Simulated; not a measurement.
# CH5MgN: results and run times by method

CH5MgN has 8 atoms, and is taken here as neutral and with spin multiplicity 3, which need not be its ground state. A run at the PBE0-D4/def2-TZVP level (124 basis functions) needed 3.3 s, on 4 threads of an Arm Neoverse V2. Every run below took under ten seconds.

Neighbour distances: Mg–N 1.90 Å, Mg–C 2.09 Å, N–H 1.01 Å, C–H 1.09 Å. Single points, computed with an electronic-structure code. Settings: def2-TZVP (124 functions); unrestricted; no search from other starts. Hardware for each run: 4 threads of an Arm Neoverse V2.
- PBE-D4 (started from an earlier run): 1.2 s; energy −295.60383 hartree
- r²SCAN-D4 (started from an earlier run): 2.6 s; energy −295.76482 hartree
- PBE0-D4: 3.3 s; energy −295.62288 hartree

No ratio to PBE-D4 is drawn for r²SCAN-D4 or PBE0-D4, because of different settings or a start from an earlier run.

The PBE0-D4 run was launched with `dft run in.yaml --threads 4 --pin off --events-out ev --progress --plain --max-ram 3916MiB`.

Each time is the wall time of a single run on a host shared with other jobs, which makes it rough. The times of the program are those of a development build of December 2026. Results belong to these settings; their convergence is not shown here.
